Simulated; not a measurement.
# The cost of calculations on Mg2Al2

Mg2Al2 has 4 atoms, and is taken here with a charge of −1 and with spin multiplicity 2. A run at the PBE0-D4/def2-TZVPD level (156 basis functions) took 12 s, on 2 threads of an Intel Xeon Platinum 8488C (Sapphire Rapids), building on an earlier run. Every run below took under a minute.

Neighbour distances: Al–Al 2.65 Å, Mg–Al 2.77 to 2.78 Å, Mg–Mg 3.04 Å. Single points, computed with an electronic-structure code. Settings: def2-TZVPD (156 functions); unrestricted; no search from other starts; started from an earlier run. Hardware for each run: 2 threads of an Intel Xeon Platinum 8488C (Sapphire Rapids).
- PBE-D4: 9.0 s; energy −884.53118 hartree
- r²SCAN-D4: 18 s; energy −884.92487 hartree
- PBE0-D4: 12 s; energy −884.60166 hartree

No ratio to PBE-D4 is drawn for r²SCAN-D4 or PBE0-D4, because of a start from an earlier run. The highest filled level lies above zero in at least one run, where the extra charge is then held only by the finite basis. ⟨S²⟩ of the unrestricted determinant reaches 1.37, against 0.75 for a pure spin state.

The PBE0-D4 run was launched with `dft run in.yaml --threads 2 --pin off --events-out ev --progress --plain --max-ram 4352MiB`.

Each time is the wall time of a single run on a shared host, where other jobs can slow it. The times of the program are those of a development build of December 2026. The results hold for the settings shown, and need not be converged.
